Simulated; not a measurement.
C7H7ClO: results and run times by method

C7H7ClO (SMILES C=C(CCl)c1ccco1) has 16 atoms, and is taken here as neutral and with spin multiplicity 1. A run at the r²SCAN-D4/def2-SVP level (165 basis functions) needed 2.4 s, on 4 threads of an Arm Neoverse V2. Every run below took under ten seconds.

Neighbour distances: C–Cl 1.80 Å, C–O 1.34 to 1.35 Å, C–C 1.33 to 1.50 Å, C–H 1.07 to 1.09 Å. Single points, run with an electronic-structure code. Each run used 4 threads of an Arm Neoverse V2.

Method     Basis                     Energy (hartree)  Wall time  Notes
r²SCAN-D4  def2-SVP (165 functions)  −805.71611        2.4 s      no search from other starts
HF         STO-3G (56 functions)     −794.27593        0.24 s

No ratio is drawn from the two times, since the runs differ in settings.

The r²SCAN-D4/def2-SVP run was launched with:
    dft run input.yaml --threads 4 --pin off --max-ram 7830MiB --events-out events.jsonl --progress --plain --runs-dir runs

Each time is the wall time of a single run on a shared host, where other jobs can slow it. The times of the program are those of a development build of December 2026. Unless noted, its times include a search for a lower state from other starts. The results hold for the settings shown, and need not be converged.
